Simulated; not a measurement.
# The cost of calculations on Ta24N39

The system is a supercell of composition Ta24N39 with a charge of +3 per cell. A run at the HSE06 level (63 atoms, 1×1×1 shifted k mesh) took 16 s, on one NVIDIA H100 GPU and 4 threads of an AMD EPYC 7R13 (Zen 3). Every run below took under a minute.

Cell: 63 atoms, edges of 7.755, 10.212 and 10.235 Å, angles of 90°, 12.87 Å³ per atom. Single points with forces, computed with an electronic-structure code. Settings: a 1×1×1 shifted k mesh; no spin polarisation. Hardware for each run: one NVIDIA H100 GPU and 4 threads of an AMD EPYC 7R13 (Zen 3).

| Method | Basis | Gap (eV) | Largest force (eV/Å) | Wall time |
| --- | --- | --- | --- | --- |
| LDA | PAW (an earlier set), 420 eV | 1.78 | 0.199 | 5.7 s |
| r²SCAN | PAW (an earlier set), 500 eV | 2.16 | 0.321 | 8.1 s |
| HSE06 | PAW (an earlier set), 420 eV | 2.86 | 0.485 | 16 s |

No ratio to LDA is drawn for r²SCAN or HSE06, because of different settings or a GPU on a shared host. The gap is 1.08 eV wider with HSE06 than with LDA.

Each time is the wall time of a single run on a host shared with other jobs, which makes it rough. Other jobs may have used the GPU too. The times of the program are those of a development build of December 2026. Gaps lie between the cell's highest filled and lowest empty level on the k mesh. The 1×1×1 mesh is coarse, and a denser one would cost more. The results hold for the settings shown, and need not be converged.
